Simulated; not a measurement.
The cost of calculations on C10H11FHfO

C10H11FHfO (SMILES [OH][Hf]12345678([F])([CH]9[CH]1[CH]2[CH]3[CH]94)[CH]1[CH]5[CH]6[CH]7[CH]18) has 24 atoms, and is taken here as neutral and with spin multiplicity 1. A run at the CCSD(T)/def2-TZVPP level (582 basis functions) needed 81 s, on one NVIDIA H100 GPU and 11 threads of an AMD EPYC 7R13 (Zen 3). Every run below took under five minutes.

Neighbour distances include: Hf–F 1.95 Å, Hf–O 1.98 Å, Hf–C 2.53 to 2.55 Å, C–C 1.41 to 1.42 Å. Single points, run with an electronic-structure code. Settings: core potential. Each one ran with one NVIDIA H100 GPU and 11 threads of an AMD EPYC 7R13 (Zen 3).

Method     Basis                        Energy (hartree)  Correlation energy (hartree)  HOMO–LUMO gap (eV)  Dipole (D)  Wall time  Notes
BLYP-D4    def2-TZVPP (582 functions)   −611.01355        –                             4.48                –           2.1 s
revPBE-D4  def2-TZVPP (582 functions)   −611.14458        –                             4.56                –           2.1 s
B97M-V     def2-TZVPP (582 functions)   −611.18642        –                             4.95                –           3.3 s
r²SCAN-D4  def2-TZVPP (582 functions)   −610.93725        –                             4.89                2.36        3.0 s      also forces
HSE06-D4   def2-TZVPP (582 functions)   −610.53922        –                             5.68                –           2.4 s
PBE0-D4    def2-TZVPP (582 functions)   −610.57204        –                             6.44                –           2.3 s
ωB97X-V    def2-TZVPP (582 functions)   −611.01876        –                             10.67               –           3.2 s
PBE-QIDH   def2-TZVPP (582 functions)   −610.40384        –                             –                   –           3.5 s      12 frozen orbitals
MP2        def2-QZVPP (1095 functions)  −609.95404        −2.66204                      –                   –           6.5 s      12 frozen orbitals
RPA@PBE    def2-TZVPP (582 functions)   −610.91617        −3.78493                      –                   –           4.1 s      12 frozen orbitals
CCSD(T)    def2-TZVPP (582 functions)   −609.87197        −2.60402                      –                   –           81 s       12 frozen orbitals

No ratio to BLYP-D4/def2-TZVPP is drawn for the higher levels, because of different settings or a GPU on a shared host.

The CCSD(T)/def2-TZVPP run was launched with:
    dft run in.yaml --threads 11 --pin off --events-out ev --progress --plain --max-ram 110592MiB --backend cuda --devices 0, --max-vram 75GiB

Each time is the wall time of a single run on a shared host, where other jobs can slow it. The program was a development build of December 2026, and later builds may differ in speed. Unless noted, its times include a search for a lower state from other starts. Results belong to these settings; their convergence is not shown here.
